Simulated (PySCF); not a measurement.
# C11H11ClN2 at 2 levels of theory: results, times and hardware

C11H11ClN2 (SMILES Cc1ccc(-c2cc(Cl)n(C)n2)cc1) has 25 atoms, and is taken here as neutral and with spin multiplicity 1. An NMR calculation at the PBE0/pcSseg-2 level (665 basis functions) needed 2.0 min in PySCF, on 2 threads of an Arm Neoverse V1. Every run below took under five minutes.

Neighbour distances include: C–Cl 1.71 Å, N–N 1.33 Å, C–N 1.33 to 1.44 Å, C–C 1.38 to 1.50 Å. NMR calculations, computed with PySCF 2.14.0 (with in-house routines). Settings: pcSseg-2 (665 functions); density fitting. Each run used 2 threads of an Arm Neoverse V1.

| Method | Mean C shielding (ppm) | Mean H shielding (ppm) | HOMO–LUMO gap (eV) | Wall time |
| --- | --- | --- | --- | --- |
| KT3 | 72.6 | 26.38 | 3.77 | 48 s |
| PBE0 | 65.8 | 26.13 | 5.49 | 2.0 min |

No cost ratio is given, since the runs differ in settings.

Each time is the wall time of a single run on a shared host, where other jobs can slow it. The results hold for the settings shown, and need not be converged.
